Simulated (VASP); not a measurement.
# The cost of calculations on CaCd2Ga2

The system is a crystal of composition CaCd2Ga2. A run at the HSE06 level (5 atoms, 3×3×2 k mesh) finished in 26 min in VASP, with 1 MPI rank on an AMD EPYC (Zen 5).

Cell: 5 atoms, space group P-3m1, edges of 4.333, 4.333 and 7.122 Å, angles of 90°, 90° and 60°, 23.16 Å³ per atom. Single points with forces and stress, computed with VASP 6.6.1. Settings: no spin polarisation.

| Method | Basis | k mesh | Gap (eV) | Pressure (GPa) | Largest force (eV/Å) | Wall time | Hardware |
| --- | --- | --- | --- | --- | --- | --- | --- |
| PBE | PAW (Ca_sv, Cd, Ga_d), 520 eV | 9×9×5 | none | 5.0 | 0.164 | 4.5 min | 1 MPI rank, Intel Xeon Platinum 8488C (Sapphire Rapids) |
| HSE06 | PAW (Ca_sv, Cd, Ga_d), 400 eV | 3×3×2 | none | 4.0 | 0.554 | 26 min | 1 MPI rank, AMD EPYC (Zen 5) |

No cost ratio is given, since the runs differ in hardware and settings. The time of HSE06 includes a first step with PBE, which took 17 s.

Each step of the HSE06 run was launched with `mpirun -np 1 vasp_std > vasp.out`.

Times are wall-clock times, each measured once on a shared host, where other jobs can slow it. The 3×3×2 mesh is coarse, and a denser one would cost more. The results hold for the settings shown, and need not be converged.
